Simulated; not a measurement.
# LiBi3O4Br2: results and run times by method

The system is a crystal of composition LiBi3O4Br2. A run at the r²SCAN level (20 atoms, 4×4×2 k mesh) took 73 s, on 1 thread of an Intel Xeon Platinum 8488C (Sapphire Rapids). Every run below took under five minutes.

Cell: 20 atoms, space group Cmcm, edges of 7.046, 7.046 and 11.077 Å, angles of 90°, 90° and 133.6°, 19.93 Å³ per atom. Single points with forces, stress, populations and field gradients, run with an electronic-structure code. Settings: a 4×4×2 k mesh; no spin polarisation. Each run used 1 thread of an Intel Xeon Platinum 8488C (Sapphire Rapids).

| Method | Basis | Gap (eV) | Pressure (GPa) | Largest force (eV/Å) | Wall time | Notes |
| --- | --- | --- | --- | --- | --- | --- |
| PBE | PAW, 420 eV | 2.58 | 0.0 | 0.053 | 35 s |  |
| r²SCAN | PAW, 500 eV | 3.03 | −2.6 | 0.500 | 73 s | also fields on a grid |

No ratio is drawn from the two times, since the runs differ in settings.

The r²SCAN run was launched with `dft run input.yaml --threads 1 --pin off --max-ram 2560MiB --backend cpu --events-out ev --progress --plain --runs-dir out`.

Times are wall-clock times, each measured once on a shared host, where other jobs can slow it. The times of the program are those of a development build of December 2026. Gaps are read on the k mesh, which can miss the band edges. Results belong to these settings; their convergence is not shown here.
